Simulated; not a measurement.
# What PBE and PBE-QIDH cost for C8H16GeO4

C8H16GeO4 has 29 atoms, and is taken here with a charge of +1 and with spin multiplicity 2. A run at the PBE-QIDH/def2-TZVP level (516 basis functions) needed 12 s, on one NVIDIA H100 GPU and 2 threads of an AMD EPYC 7R13 (Zen 3), building on an earlier run. Every run below took under a minute.

Neighbour distances include: Ge–O 1.86 Å, Ge–C 1.96 Å, C–O 1.22 to 1.35 Å, C–C 1.51 to 1.53 Å. Single points, run with an electronic-structure code. Settings: def2-TZVP (516 functions); unrestricted; no search from other starts; density fitting. Each one ran with one NVIDIA H100 GPU and 2 threads of an AMD EPYC 7R13 (Zen 3).
- PBE-D4 (started from an earlier run): 11 s; energy −2691.40381 hartree
- PBE0-D4: 11 s; energy −2691.46128 hartree
- PBE-QIDH (21 frozen orbitals; started from an earlier run): 12 s; energy −2690.98532 hartree

No ratio to PBE-D4 is drawn for PBE0-D4 or PBE-QIDH, because of different settings or a start from an earlier run.

The PBE-QIDH run was launched with `dft run in.yaml --threads 2 --pin off --events-out ev --progress --plain --max-ram 32768MiB --backend cuda --devices 0, --max-vram 18GiB`.

Each time is the wall time of a single run on a host shared with other jobs, which makes it rough. Other jobs may have used the GPU too. The program was a development build of December 2026, and later builds may differ in speed. The results hold for the settings shown, and need not be converged.
